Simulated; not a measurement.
# Timings for C2LiNaO: r²SCAN, CCSD(T) and more

C2LiNaO has 5 atoms, and is taken here as neutral and with spin multiplicity 1. A run at the CCSD(T)/def2-TZVPP level (144 basis functions) needed 23 s, on 1 thread of an Arm Neoverse V1. Every run below took under a minute.

Neighbour distances include: Na–C 2.26 to 2.75 Å, C–O 1.21 Å, Na–Li 3.60 Å, C–C 1.31 Å. Single points, run with an electronic-structure code. Each one ran with 1 thread of an Arm Neoverse V1.
- PBE0 (def2-TZVPD, 166 functions; also forces): 6.6 s; energy −320.98522 hartree, HOMO–LUMO gap 2.62 eV, dipole 9.54 D
- CCSD(T) (def2-TZVPP, 144 functions; 4 frozen orbitals): 23 s; energy −320.71223 hartree, correlation energy −0.79361 hartree

No cost ratio is given, since the runs differ in settings.

Another geometry was used too. Neighbour distances include: Na–C 2.28 to 2.46 Å, C–O 1.21 Å, Na–Li 3.41 Å, C–C 1.26 Å. Single point, run with an electronic-structure code. Settings: def2-SVP (66 functions); no search from other starts. r²SCAN-D4 took 2.5 s on 1 thread of an Arm Neoverse V1. Result: energy −320.91922 hartree.

The CCSD(T)/def2-TZVPP run was launched with `dft run input.yaml --threads 1 --pin off --max-ram 2610MiB --events-out events.jsonl --progress --plain --runs-dir runs`.

Times are wall-clock times, each measured once on a shared host, where other jobs can slow it. The times of the program are those of a development build of December 2026. Unless noted, its times include a search for a lower state from other starts. Results belong to these settings; their convergence is not shown here.
